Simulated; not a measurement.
# How long does CCSD(T) take for Si2H3OCl?

Si2H3OCl (SMILES [SiH]O[SiH2]Cl) has 7 atoms, and is taken here as neutral and with spin multiplicity 1. A run at the CCSD(T)/def2-TZVP level (160 basis functions) took 12 s, on 2 threads of an Intel Xeon Gold 6455B (Sapphire Rapids). Every run below took under a minute.

Neighbour distances: Si–Cl 2.06 Å, Si–O 1.66 to 1.68 Å, Si–H 1.48 to 1.56 Å. Single points, run with an electronic-structure code. Hardware for each run: 2 threads of an Intel Xeon Gold 6455B (Sapphire Rapids).
- PBE0 (def2-TZVPD, 199 functions; also forces): 3.3 s; energy −1115.88061 hartree, HOMO–LUMO gap 4.33 eV, dipole 1.28 D
- CCSD(T) (def2-TZVP, 160 functions; 16 frozen orbitals): 12 s; energy −1114.84065 hartree, correlation energy −0.70265 hartree

No ratio is drawn from the two times, since the runs differ in settings.

Another geometry was used too. Neighbour distances: Si–Cl 2.01 Å, Si–O 1.61 to 1.64 Å, Si–H 1.45 to 1.49 Å. Single point, computed with an electronic-structure code. Settings: def2-SVP (83 functions); no search from other starts. r²SCAN-D4 took 0.72 s on 2 threads of an Intel Xeon Gold 6455B (Sapphire Rapids). Result: energy −1115.76856 hartree, HOMO–LUMO gap 2.59 eV.

The CCSD(T)/def2-TZVP run was launched with `dft run input.yaml --threads 2 --pin off --max-ram 4350MiB --events-out events.jsonl --progress --plain --runs-dir runs`.

Each time is the wall time of a single run on a host shared with other jobs, which makes it rough. The program was a development build of December 2026, and later builds may differ in speed. Unless noted, its times include a search for a lower state from other starts. The results hold for the settings shown, and need not be converged.
